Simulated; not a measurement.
# The cost of calculations on GeSi3O8

The system is a crystal of composition GeSi3O8. A run at the HSE06 level (12 atoms, 4×4×2 k mesh) finished in 35 s, on one NVIDIA H100 GPU and 2 threads of an AMD EPYC 7R13 (Zen 3). Every run below took under ten minutes.

Cell: 12 atoms, space group Pmm2, edges of 3.333, 5.585 and 6.287 Å, angles of 90°, 9.75 Å³ per atom. Single points with forces, stress and bands on a path, run with an electronic-structure code. Settings: no spin polarisation. Each run used one NVIDIA H100 GPU and 2 threads of an AMD EPYC 7R13 (Zen 3).

| Method | Basis | k mesh | Gap (eV) | Pressure (GPa) | Largest force (eV/Å) | Wall time | Notes |
| --- | --- | --- | --- | --- | --- | --- | --- |
| PBE | PAW, 420 eV | 8×6×4 | 4.08 | 8.1 | 0.630 | 11 s | also fields on a grid |
| r²SCAN | PAW, 500 eV | 8×6×4 | 4.76 | 0.0 | 0.002 | 4.8 s |  |
| HSE06 | PAW, 420 eV | 4×4×2 | 6.03 | −1.1 | 0.187 | 35 s |  |
| PBE0 | PAW, 420 eV | 4×4×2 | 6.79 | −1.2 | 0.195 | 27 s | also fields on a grid |

No ratio to PBE is drawn for r²SCAN, HSE06 or PBE0, since the runs differ in settings.

Starting cell: 12 atoms, space group Pmm2, edges of 3.447, 5.560 and 6.925 Å, angles of 90°, 11.06 Å³ per atom. Relaxations of cell and atoms, computed with an electronic-structure code. Settings: a 6×4×4 k mesh; no spin polarisation. Hardware for each run: one NVIDIA H100 GPU and 2 threads of an AMD EPYC 7R13 (Zen 3).

| Method | Basis | Relaxed volume (Å³/atom) | Gap (eV) | Wall time |
| --- | --- | --- | --- | --- |
| PBEsol | PAW, 420 eV | 10.17 | 3.99 | 5.1 min |
| r²SCAN | PAW, 500 eV | 9.75 | 4.75 | 43 s |

No cost ratio is given, since the runs differ in settings.

Each time is the wall time of a single run on a shared host, where other jobs can slow it. Other jobs may have used the GPU too. The program was a development build of December 2026, and later builds may differ in speed. Gaps are read on the k mesh, which can miss the band edges. The results hold for the settings shown, and need not be converged.
